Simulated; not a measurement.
# C6H8Ge at 10 levels of theory: results, times and hardware

C6H8Ge has 15 atoms, and is taken here as neutral and with spin multiplicity 1. A run at the CCSD(T)/def2-SVP level (156 basis functions) finished in 11 s, on one NVIDIA H100 GPU and 2 threads of an AMD EPYC 7R13 (Zen 3), building on an earlier run. Every run below took under a minute.

Neighbour distances: Ge–C 1.91 to 1.94 Å, C–C 1.22 Å, C–H 1.08 to 1.10 Å. Single points, computed with an electronic-structure code. Settings: no search from other starts.

| Method | Basis | Energy (hartree) | Correlation energy (hartree) | HOMO–LUMO gap (eV) | Dipole (D) | Wall time | Hardware | Notes |
| --- | --- | --- | --- | --- | --- | --- | --- | --- |
| PBE-D4 | def2-TZVP (282 functions) | −2309.80396 | – | 5.70 | – | 4.1 s | 1 × NVIDIA H100 + 2 threads, AMD EPYC 7R13 (Zen 3) | started from an earlier run |
| B97M-V | def2-TZVP (282 functions) | −2310.04810 | – | 6.20 | – | 7.0 s | 1 × NVIDIA H100 + 2 threads, AMD EPYC 7R13 (Zen 3) | started from an earlier run |
| r²SCAN-D4 | def2-TZVP (282 functions) | −2310.27737 | – | 6.16 | – | 6.5 s | 1 × NVIDIA H100 + 2 threads, AMD EPYC 7R13 (Zen 3) | started from an earlier run |
| HF | def2-TZVP (282 functions) | −2307.22047 | – | 13.75 | – | 4.6 s | 1 × NVIDIA H100 + 2 threads, AMD EPYC 7R13 (Zen 3) | started from an earlier run |
| B3LYP-D4 | 6-31G (97 functions) | −2310.02186 | – | 7.67 | – | 2.6 s | 2 threads, AMD EPYC 7R13 (Zen 3) |  |
| PBE0-D4 | def2-TZVP (282 functions) | −2309.88195 | – | 7.81 | 0.78 | 4.8 s | 1 × NVIDIA H100 + 2 threads, AMD EPYC 7R13 (Zen 3) | started from an earlier run; also forces |
| ωB97M-V | def2-TZVP (282 functions) | −2310.20895 | – | 11.95 | – | 9.5 s | 1 × NVIDIA H100 + 2 threads, AMD EPYC 7R13 (Zen 3) | started from an earlier run |
| MP2 | def2-TZVP (282 functions) | −2308.41003 | −1.18953 | – | – | 7.5 s | 1 × NVIDIA H100 + 2 threads, AMD EPYC 7R13 (Zen 3) | 15 frozen orbitals; started from an earlier run |
| RPA@PBE | def2-TZVP (282 functions) | −2309.04105 | −1.89829 | – | – | 10 s | 1 × NVIDIA H100 + 2 threads, AMD EPYC 7R13 (Zen 3) | 15 frozen orbitals; started from an earlier run |
| CCSD(T) | def2-SVP (156 functions) | −2307.79796 | −1.10284 | – | – | 11 s | 1 × NVIDIA H100 + 2 threads, AMD EPYC 7R13 (Zen 3) | 15 frozen orbitals; started from an earlier run |

No ratio to PBE-D4/def2-TZVP is drawn for the higher levels, because of different hardware or settings or a start from an earlier run.

The CCSD(T)/def2-SVP run was launched with `dft run in.yaml --threads 2 --pin off --events-out ev --progress --plain --max-ram 32768MiB --backend cuda --devices 0, --max-vram 18GiB`.

Times are wall-clock times, each measured once on a host shared with other jobs, which makes it rough. Other jobs may have used the GPU too. The times of the program are those of a development build of December 2026. The results hold for the settings shown, and need not be converged.
